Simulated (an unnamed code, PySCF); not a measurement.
# The cost of calculations on C5H3ClOS

C5H3ClOS (SMILES O=Cc1cc(Cl)cs1) has 11 atoms, and is taken here as neutral and with spin multiplicity 1. A run at the CCSD(T)/def2-SVP level (135 basis functions) needed 2.2 min in the unnamed code, on 2 threads of an Intel Xeon at 2.5 GHz (Skylake/Cascade Lake).

Neighbour distances include: C–Cl 1.73 Å, C–S 1.72 to 1.74 Å, C–O 1.21 Å, C–C 1.38 to 1.46 Å. Single points, run with the unnamed code. Each run used 2 threads of an Intel Xeon at 2.5 GHz (Skylake/Cascade Lake).

| Method | Basis | Energy (hartree) | Correlation energy (hartree) | Wall time | Notes |
| --- | --- | --- | --- | --- | --- |
| MP2 | def2-TZVPP (312 functions) | −1124.44728 | −1.37327 | 97 s | 16 frozen orbitals |
| CCSD(T) | def2-SVP (135 functions) | −1123.64901 | −1.17967 | 2.2 min | 16 frozen orbitals |

No cost ratio is given, since the runs differ in settings.

Another geometry was used too. Neighbour distances include: C–Cl 1.72 Å, C–S 1.71 to 1.74 Å, C–O 1.20 Å, C–C 1.37 to 1.45 Å. NMR calculation, computed with PySCF 2.14.0 (with in-house routines). Settings: pcSseg-1 (165 functions); density fitting; continuum solvent, water; PBE. Result: mean C shielding 32.0 ppm, mean H shielding 23.10 ppm, HOMO–LUMO gap 3.21 eV.

Neighbour distances include: C–Cl 1.72 Å, C–S 1.71 to 1.74 Å, C–O 1.20 Å, C–C 1.37 to 1.45 Å. Single point, run with the unnamed code. Settings: def2-SVP (135 functions); no search from other starts. r²SCAN-D4 took 6.3 s on 2 threads of an Intel Xeon at 2.5 GHz (Skylake/Cascade Lake). Result: energy −1125.26757 hartree, HOMO–LUMO gap 3.42 eV.

The CCSD(T)/def2-SVP run was launched with `dft run input.yaml --threads 2 --pin off --max-ram 5220MiB --events-out events.jsonl --progress --plain --runs-dir runs`.

Times are wall-clock times, each measured once on a host shared with other jobs, which makes it rough. The unnamed code was a development build of December 2026, and later builds may differ in speed. Unless noted, its times include a search for a lower state from other starts. The results hold for the settings shown, and need not be converged.
